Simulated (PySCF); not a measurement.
C5H15PSi: results and run times by method

C5H15PSi (SMILES CCC(C)P[SiH2]C) has 22 atoms, and is taken here as neutral and with spin multiplicity 1. An NMR calculation at the PBE0/pcSseg-1 level (208 basis functions) took 37 s in PySCF, on 1 thread of an Arm Neoverse V2. Every run below took under a minute.

Neighbour distances include: Si–P 2.27 Å, C–P 1.88 Å, Si–C 1.88 Å, C–C 1.52 to 1.53 Å. NMR calculations, run with PySCF 2.14.0 (with in-house routines). Settings: pcSseg-1 (208 functions); density fitting. Each run used 1 thread of an Arm Neoverse V2.

Method     Mean C shielding (ppm)  Mean H shielding (ppm)  HOMO–LUMO gap (eV)  Wall time  Notes
CAM-B3LYP  164.3                   29.85                   9.38                38 s
PBE0       166.0                   29.74                   7.07                37 s       also field gradients and fields on a grid

No cost ratio is given, since the runs differ in settings.

Each time is the wall time of a single run on a host shared with other jobs, which makes it rough. The results hold for the settings shown, and need not be converged.
